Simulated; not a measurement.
# C3H8BrGa: results and run times by method

C3H8BrGa (SMILES C[CH2][GaH-]1[CH2][Br+]1) has 13 atoms, and is taken here as neutral and with spin multiplicity 1. A run at the CCSD(T)/def2-SVP level (146 basis functions) needed 1.7 min, on 2 threads of an Intel Xeon at 2.5 GHz (Skylake/Cascade Lake). Every run below took under five minutes.

Neighbour distances include: Ga–Br 2.83 Å, C–Br 2.01 Å, Ga–C 1.97 to 1.99 Å, C–C 1.53 Å. Single points, run with an electronic-structure code. Each run used 2 threads of an Intel Xeon at 2.5 GHz (Skylake/Cascade Lake).
- MP2 (def2-TZVPP, 301 functions; 21 frozen orbitals): 35 s; energy −4614.99803 hartree, correlation energy −1.04098 hartree
- CCSD(T) (def2-SVP, 146 functions; 21 frozen orbitals): 1.7 min; energy −4614.21163 hartree, correlation energy −0.94891 hartree

No ratio is drawn from the two times, since the runs differ in settings.

Another geometry was used too. Neighbour distances include: Ga–Br 2.61 Å, C–Br 2.02 Å, Ga–C 2.04 Å, C–C 1.53 Å. Single point, computed with an electronic-structure code. Settings: def2-SVP (146 functions); no search from other starts. r²SCAN-D4 took 5.7 s on 2 threads of an Intel Xeon at 2.5 GHz (Skylake/Cascade Lake). Result: energy −4617.39110 hartree, HOMO–LUMO gap 5.12 eV.

The CCSD(T)/def2-SVP run was launched with `dft run input.yaml --threads 2 --pin off --max-ram 5220MiB --events-out events.jsonl --progress --plain --runs-dir runs`.

Times are wall-clock times, each measured once on a host shared with other jobs, which makes it rough. The program was a development build of December 2026, and later builds may differ in speed. Unless noted, its times include a search for a lower state from other starts. The results hold for the settings shown, and need not be converged.
